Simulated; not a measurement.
# Ta7N8 at 3 levels of theory: results, times and hardware

The system is a supercell of composition Ta7N8. A run at the r²SCAN level (15 atoms, 4×4×4 k mesh) took 10 s, on 8 threads of an Arm Neoverse V2.

Cell: 15 atoms, edges of 6.245 Å, angles of 60°, 11.48 Å³ per atom. Single points with forces, run with an electronic-structure code. Settings: a 4×4×4 k mesh; no spin polarisation. Hardware for each run: 8 threads of an Arm Neoverse V2.
- LDA (plane waves to 420 eV with PAW (an earlier set)): 5.1 s; no gap, largest force 0.329 eV/Å
- PBEsol (plane waves to 420 eV with PAW (an earlier set)): 5.2 s; no gap, largest force 0.141 eV/Å
- r²SCAN (plane waves to 500 eV with PAW (an earlier set)): 10 s; no gap, largest force 0.160 eV/Å

No ratio to LDA is drawn for r²SCAN, since the runs differ in settings.

The r²SCAN run was launched with `dft run input.yaml --threads 8 --pin off --max-ram 19783MiB --backend cpu --events-out ev --progress --plain --runs-dir out`.

Each time is the wall time of a single run on a shared host, where other jobs can slow it. The program was a development build of December 2026, and later builds may differ in speed. Results belong to these settings; their convergence is not shown here.
